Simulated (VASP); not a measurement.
# Zr2B3: results and run times by method

The system is a crystal of composition Zr2B3. A relaxation of cell and atoms at the r²SCAN level (5 atoms, 6×6×4 k mesh) finished in 42 min in VASP, with 1 MPI rank on an AMD EPYC (Zen 5).

Starting cell: 5 atoms, space group P-3m1, edges of 3.626, 3.626 and 4.378 Å, angles of 90°, 90° and 120°, 9.97 Å³ per atom. Relaxations of cell and atoms, run with VASP 6.6.1. Settings: a 6×6×4 k mesh; no spin polarisation.
- PBE (plane waves to 500 eV with PAW (B, Zr_sv)): 8.1 min with 1 MPI rank on an AMD EPYC (Zen 3); relaxed volume 13.61 Å³/atom, no gap
- r²SCAN (plane waves to 550 eV with PAW (B, Zr_sv)): 42 min with 1 MPI rank on an AMD EPYC (Zen 5); relaxed volume 13.64 Å³/atom, no gap

No cost ratio is given, since the runs differ in hardware and settings. The time of r²SCAN includes a first relaxation with PBE, which took 5.4 min.

Each step of the r²SCAN run was launched with `mpirun -np 1 vasp_std > vasp.out`.

Times are wall-clock times, each measured once on a shared host, where other jobs can slow it. The results hold for the settings shown, and need not be converged.
